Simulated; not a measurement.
# CH2AlBCuI at 2 levels of theory: results, times and hardware

CH2AlBCuI has 7 atoms, and is taken here as neutral and with spin multiplicity 1. A run at the r²SCAN-D4/def2-SVP level (113 basis functions) needed 3.3 s, on 2 threads of an Arm Neoverse V1. Every run below took under ten seconds.

Neighbour distances include: Al–I 2.57 Å, Cu–C 1.89 Å, Al–C 2.07 Å, Al–B 1.92 Å. No bond of normal length joins CAlBCuI, H and H, which come within 0.84 Å. Single points, computed with an electronic-structure code. Hardware for each run: 2 threads of an Arm Neoverse V1.

| Method | Basis | Energy (hartree) | Wall time | Notes |
| --- | --- | --- | --- | --- |
| r²SCAN-D4 | def2-SVP (113 functions) | −2244.38844 | 3.3 s | no search from other starts; core potential |
| HF | STO-3G (66 functions) | −8772.81160 | 6.9 s |  |

No ratio is drawn from the two times, since the runs differ in settings.

The r²SCAN-D4/def2-SVP run was launched with `dft run input.yaml --threads 2 --pin off --max-ram 4350MiB --events-out events.jsonl --progress --plain --runs-dir runs`.

Each time is the wall time of a single run on a host shared with other jobs, which makes it rough. The program was a development build of December 2026, and later builds may differ in speed. Unless noted, its times include a search for a lower state from other starts. Results belong to these settings; their convergence is not shown here.
